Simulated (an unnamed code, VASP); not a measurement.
# How long does G₀W₀@PBE take for ZrSe3?

The system is a crystal of composition ZrSe3. A run at the G₀W₀@PBE level (8 atoms, 4×4×2 k mesh) took 5.8 min in the unnamed code, on 8 threads of an Intel Xeon Platinum 8488C (Sapphire Rapids).

Cell: 8 atoms, space group P2_1/m, edges of 5.457, 3.764 and 9.480 Å, angles of 90°, 97.6° and 90°, 24.12 Å³ per atom. Single points, run with the unnamed code. Settings: no spin polarisation.

| Method | Basis | k mesh | Gap (eV) | Pressure (GPa) | Largest force (eV/Å) | Wall time | Hardware | Notes |
| --- | --- | --- | --- | --- | --- | --- | --- | --- |
| PBE | PAW, 420 eV | 6×8×4 | 0.40 | 1.7 | 0.326 | 9.9 s | 8 threads, Intel Xeon Platinum 8488C (Sapphire Rapids) | also forces, stress, bands on a path and fields on a grid |
| r²SCAN | PAW, 500 eV | 6×8×4 | 0.67 | 0.9 | 0.019 | 12 s | 8 threads, Intel Xeon Platinum 8488C (Sapphire Rapids) | also forces, stress and bands on a path |
| HF | PAW, 420 eV | 4×4×2 | 6.76 | 6.4 | 0.822 | 3.8 min | 8 threads, Intel Xeon at 2.7 GHz | also forces, stress and bands on a path |
| HSE06 | PAW, 420 eV | 4×4×2 | 1.10 | 0.0 | 0.271 | 83 s | 8 threads, Intel Xeon Platinum 8488C (Sapphire Rapids) | also forces, stress and bands on a path |
| PBE0 | PAW, 420 eV | 4×4×2 | 1.77 | −0.1 | 0.299 | 81 s | 8 threads, Intel Xeon Platinum 8488C (Sapphire Rapids) | also forces, stress, bands on a path and fields on a grid |
| PBE0 | PAW, 420 eV | 4×4×2 | 1.77 | −0.1 | 0.299 | 3.1 min | 1 × NVIDIA H100 + 2 threads, AMD EPYC 7R13 (Zen 3) | also forces, stress and bands on a path |
| G₀W₀@PBE | PAW, 420 eV | 4×4×2 | 1.02 | – | – | 5.8 min | 8 threads, Intel Xeon Platinum 8488C (Sapphire Rapids) | 576 empty bands; screening to 120 eV; contour deformation |

No ratio to PBE is drawn for the higher levels, since the runs differ in hardware or settings. The 1.02 eV of G₀W₀@PBE is a quasiparticle gap; its starting point has 0.39 eV.

Starting cell: 8 atoms, space group P2_1/m, edges of 5.411, 3.749 and 9.444 Å, angles of 90°, 97.5° and 90°, 23.74 Å³ per atom. Relaxations of cell and atoms, run with the unnamed code. Settings: a 5×7×3 k mesh; no spin polarisation. Each run used 4 threads of an Arm Neoverse V1.

| Method | Basis | Relaxed volume (Å³/atom) | Gap (eV) | Wall time |
| --- | --- | --- | --- | --- |
| PBE | PAW, 420 eV | 26.41 | 0.62 | 73 s |
| r²SCAN | PAW, 500 eV | 25.02 | 1.03 | 95 s |

No ratio is drawn from the two times, since the runs differ in settings.

Another cell: 8 atoms, space group P2_1/m, edges of 5.500, 3.781 and 9.735 Å, angles of 90°, 97.6° and 90°, 25.08 Å³ per atom. Single point with forces and stress, computed with VASP 6.6.1. Settings: plane waves to 520 eV with PAW (Se, Zr_sv); a 4×4×2 k mesh; no spin polarisation. r²SCAN result: gap 0.85 eV, pressure 0.1 GPa, largest force 0.019 eV/Å.

The G₀W₀@PBE run was launched with `dft run input.yaml --threads 8 --pin off --max-ram 20275MiB --backend cpu --events-out ev --progress --plain --runs-dir out`.

Times are wall-clock times, each measured once on a host shared with other jobs, which makes it rough. Other jobs may have used the GPU too. The times of the unnamed code are those of a development build of December 2026. Gaps are read on the k mesh, which can miss the band edges. Results belong to these settings; their convergence is not shown here.
